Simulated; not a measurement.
WNH8: results and run times by method

WNH8 has 10 atoms, and is taken here as neutral and with spin multiplicity 2. A geometry optimisation at the PBE0-D4/def2-mTZVP level (79 basis functions) needed 39 s, on 2 threads of an Arm Neoverse V1. Every run below took under a minute.

Neighbour distances at the start: W–N 2.00 Å, W–H 1.73 to 2.02 Å, N–H 1.03 to 1.04 Å. Geometry optimisation, run with an electronic-structure code. Settings: def2-mTZVP (79 functions); unrestricted; core potential. PBE0-D4 took 39 s on 2 threads of an Arm Neoverse V1. Result: energy −126.47891 hartree, dipole 3.36 D.

Neighbour distances at the start: W–N 1.91 Å, W–H 1.70 to 1.92 Å, N–H 1.04 Å. Geometry optimisation, computed with an electronic-structure code. Settings: def2-SVP (86 functions); unrestricted; core potential. LDA took 17 s on 2 threads of an Intel Xeon Platinum 8488C (Sapphire Rapids). Result: energy −125.88440 hartree, dipole 2.45 D.

The PBE0-D4/def2-mTZVP run was launched with:
    dft run input.yaml --threads 2 --pin off --max-ram 3072MiB --backend cpu --events-out ev --progress --plain --runs-dir out

Times are wall-clock times, each measured once on a shared host, where other jobs can slow it. The program was a development build of December 2026, and later builds may differ in speed. Unless noted, its times include a search for a lower state from other starts. The results hold for the settings shown, and need not be converged.
